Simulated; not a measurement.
# Timings for Al2SnAsH2: HF and r²SCAN

Al2SnAsH2 has 6 atoms, and is taken here as neutral and with spin multiplicity 2. A run at the r²SCAN-D4/def2-SVP level (104 basis functions) took 6.3 s, on 2 threads of an Intel Xeon Platinum 8259CL (Cascade Lake). Every run below took under a minute.

Neighbour distances include: Sn–As 2.55 Å, Al–Sn 2.64 Å, Al–As 2.39 Å, Al–Al 2.59 Å. Single points, run with an electronic-structure code. Settings: unrestricted. Hardware for each run: 2 threads of an Intel Xeon Platinum 8259CL (Cascade Lake).
- r²SCAN-D4 (def2-SVP, 104 functions; no search from other starts; core potential): 6.3 s; energy −2935.80147 hartree
- HF (STO-3G, 65 functions): 21 s; energy −8651.64790 hartree

No cost ratio is given, since the runs differ in settings. ⟨S²⟩ of the unrestricted determinant reaches 1.48, against 0.75 for a pure spin state.

The r²SCAN-D4/def2-SVP run was launched with `dft run input.yaml --threads 2 --pin off --max-ram 4350MiB --events-out events.jsonl --progress --plain --runs-dir runs`.

Times are wall-clock times, each measured once on a host shared with other jobs, which makes it rough. The times of the program are those of a development build of December 2026. Unless noted, its times include a search for a lower state from other starts. The results hold for the settings shown, and need not be converged.
